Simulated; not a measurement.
# What r²SCAN and PBE0 cost for GeNHOBr

GeNHOBr (SMILES [NH]=[Ge]([O-])[Br]) has 5 atoms, and is taken here with a charge of −1 and with spin multiplicity 3, which need not be its ground state. A run at the PBE0/def2-TZVPD level (197 basis functions) finished in 23 s, on 2 threads of an Arm Neoverse V2. Every run below took under a minute.

Neighbour distances: Ge–Br 2.44 Å, Ge–O 1.67 Å, Ge–N 1.74 Å, N–H 1.03 Å. Single point, run with an electronic-structure code. Settings: def2-TZVPD (197 functions); unrestricted. PBE0 took 23 s on 2 threads of an Arm Neoverse V2. Result: energy −4781.06322 hartree.

Another geometry was used too. Neighbour distances: Ge–Br 2.37 Å, Ge–O 1.61 Å, Ge–N 1.72 Å, N–H 1.02 Å. Single point, run with an electronic-structure code. Settings: def2-SVPD (130 functions); unrestricted; no search from other starts. r²SCAN-D4 took 5.4 s on 2 threads of an Arm Neoverse V2. Result: energy −4780.95970 hartree.

The PBE0/def2-TZVPD run was launched with `dft run input.yaml --threads 2 --pin off --max-ram 4350MiB --events-out events.jsonl --progress --plain --runs-dir runs`.

Each time is the wall time of a single run on a host shared with other jobs, which makes it rough. The program was a development build of December 2026, and later builds may differ in speed. Unless noted, its times include a search for a lower state from other starts. Results belong to these settings; their convergence is not shown here.
